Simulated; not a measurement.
# Be: results and run times by method

The system is a crystal of composition Be. A run at the r²SCAN level (8 atoms, 18×18×4 k mesh) needed 2.3 min, on 1 thread of an Intel Xeon 6975P-C (Granite Rapids). Every run below took under five minutes.

Cell: 8 atoms, space group P-3m1, edges of 2.242, 2.242 and 14.480 Å, angles of 90°, 90° and 120°, 7.88 Å³ per atom. Single points with forces and stress, computed with an electronic-structure code. Settings: no spin polarisation. Hardware for each run: 1 thread of an Intel Xeon 6975P-C (Granite Rapids).
- LDA (plane waves to 420 eV with PAW; 18×18×4 mesh; also bands on a path, DOS, Bader charges, populations and fields on a grid): 85 s; no gap, pressure −5.8 GPa
- PBE (plane waves to 420 eV with PAW; 12×12×2 mesh): 1.3 s; no gap, pressure 0.0 GPa
- r²SCAN (plane waves to 500 eV with PAW; 18×18×4 mesh; also bands on a path, DOS, Bader charges, populations and fields on a grid): 2.3 min; no gap, pressure 0.1 GPa

No ratio to PBE is drawn for r²SCAN, since the runs differ in settings.

The r²SCAN run was launched with `dft run input.yaml --threads 1 --pin off --max-ram 2560MiB --backend cpu --events-out ev --progress --plain --runs-dir out`.

Times are wall-clock times, each measured once on a host shared with other jobs, which makes it rough. The program was a development build of December 2026, and later builds may differ in speed. The results hold for the settings shown, and need not be converged.
